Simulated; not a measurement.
# What PBE and CCSD(T) cost for Si7

Si7 has 7 atoms, and is taken here as neutral and with spin multiplicity 1. A run at the CCSD(T)/def2-TZVP level (259 basis functions) took 88 s, on 4 threads of an Intel Xeon 6975P-C (Granite Rapids), building on an earlier run.

Neighbour distances: Si–Si 2.21 to 2.64 Å. Single points, run with an electronic-structure code. Settings: def2-TZVP (259 functions); no search from other starts; started from an earlier run. Hardware for each run: 4 threads of an Intel Xeon 6975P-C (Granite Rapids).

| Method | Energy (hartree) | Correlation energy (hartree) | HOMO–LUMO gap (eV) | Dipole (D) | Wall time | Notes |
| --- | --- | --- | --- | --- | --- | --- |
| PBE-D4 | −2025.45272 | – | 1.32 | 0.88 | 2.5 s | also forces |
| revPBE-D4 | −2026.07515 | – | 1.32 | – | 1.9 s |  |
| r²SCAN-D4 | −2026.25296 | – | 1.50 | – | 4.1 s |  |
| LC-ωPBE | −2025.64959 | – | 6.08 | – | 3.6 s |  |
| PBE0-D4 | −2025.59880 | – | 2.53 | – | 5.5 s |  |
| CCSD(T) | −2023.27186 | −0.89310 | – | – | 88 s | 35 frozen orbitals |

No ratio to PBE-D4 is drawn for the higher levels, since the runs differ in settings.

The CCSD(T) run was launched with `dft run in.yaml --threads 4 --pin off --events-out ev --progress --plain --max-ram 4787MiB`.

Each time is the wall time of a single run on a host shared with other jobs, which makes it rough. The program was a development build of December 2026, and later builds may differ in speed. The results hold for the settings shown, and need not be converged.
